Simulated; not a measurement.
How long does CCSD(T) take for C6H14O?

C6H14O has 21 atoms, and is taken here with a charge of +1 and with spin multiplicity 2. A run at the CCSD(T)/def2-TZVPP level (413 basis functions) finished in 7.3 min, on one NVIDIA H100 GPU and 2 threads of an AMD EPYC 7R13 (Zen 3).

Neighbour distances: C–O 1.42 Å, C–C 1.52 to 1.53 Å, O–H 0.96 Å, C–H 1.09 to 1.10 Å. Single points, run with an electronic-structure code. Each one ran with one NVIDIA H100 GPU and 2 threads of an AMD EPYC 7R13 (Zen 3).

Method     Basis                       Energy (hartree)  Correlation energy (hartree)  Wall time  Notes
PBE-D4     def2-TZVPP (413 functions)  −311.66823        –                             18 s       unrestricted
r²SCAN-D4  def2-TZVPP (413 functions)  −311.88570        –                             19 s       unrestricted
HF         cc-pVTZ-DK (406 functions)  −310.13254        –                             19 s       restricted open-shell; also forces
B3LYP-D4   def2-TZVPP (413 functions)  −312.09346        –                             18 s       unrestricted
PBE0-D4    def2-TZVPP (413 functions)  −311.69545        –                             13 s       unrestricted
ωB97M-V    def2-TZVPP (413 functions)  −311.88347        –                             20 s       unrestricted
B2PLYP     def2-TZVPP (413 functions)  −311.76374        –                             12 s       7 frozen orbitals; unrestricted
MP2        def2-QZVPP (819 functions)  −311.34648        −1.32295                      51 s       7 frozen orbitals; unrestricted
CCSD(T)    def2-TZVPP (413 functions)  −311.38953        −1.38057                      7.3 min    7 frozen orbitals; unrestricted

No ratio to PBE-D4/def2-TZVPP is drawn for the higher levels, because of different settings or searches for a lower state. A busy host probably lengthened the run of HF/cc-pVTZ-DK.

The CCSD(T)/def2-TZVPP run was launched with:
    dft run in.yaml --threads 2 --pin off --events-out ev --progress --plain --max-ram 32768MiB --backend cuda --devices 0, --max-vram 18GiB

Each time is the wall time of a single run on a host shared with other jobs, which makes it rough. Other jobs may have used the GPU too. The program was a development build of December 2026, and later builds may differ in speed. Unless noted, its times include a search for a lower state from other starts. The results hold for the settings shown, and need not be converged.
